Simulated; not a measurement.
# GaSeF: results and run times by method

The system is a crystal of composition GaSeF. A run at the r²SCAN level (6 atoms, 8×8×6 k mesh) finished in 99 s, on 1 thread of an Arm Neoverse V1. Every run below took under five minutes.

Cell: 6 atoms, space group C2/m, edges of 6.225, 6.225 and 6.386 Å, angles of 101.8°, 101.8° and 36.6°, 24.03 Å³ per atom. Single points, run with an electronic-structure code. Settings: an 8×8×6 k mesh; no spin polarisation. Hardware for each run: 1 thread of an Arm Neoverse V1.
- PBE (plane waves to 420 eV with PAW; started from an earlier run; also analysis of states): 35 s; gap 2.14 eV
- r²SCAN (plane waves to 500 eV with PAW; also forces and stress): 99 s; gap 2.52 eV, pressure −2.6 GPa, largest force 0.501 eV/Å

No cost ratio is given, since the runs differ in settings. The forces show that the atoms are well away from equilibrium.

The r²SCAN run was launched with `dft run input.yaml --threads 1 --pin off --max-ram 2560MiB --backend cpu --events-out ev --progress --plain --runs-dir out`.

Times are wall-clock times, each measured once on a host shared with other jobs, which makes it rough. The times of the program are those of a development build of December 2026. Gaps are read on the k mesh, which can miss the band edges. The results hold for the settings shown, and need not be converged.
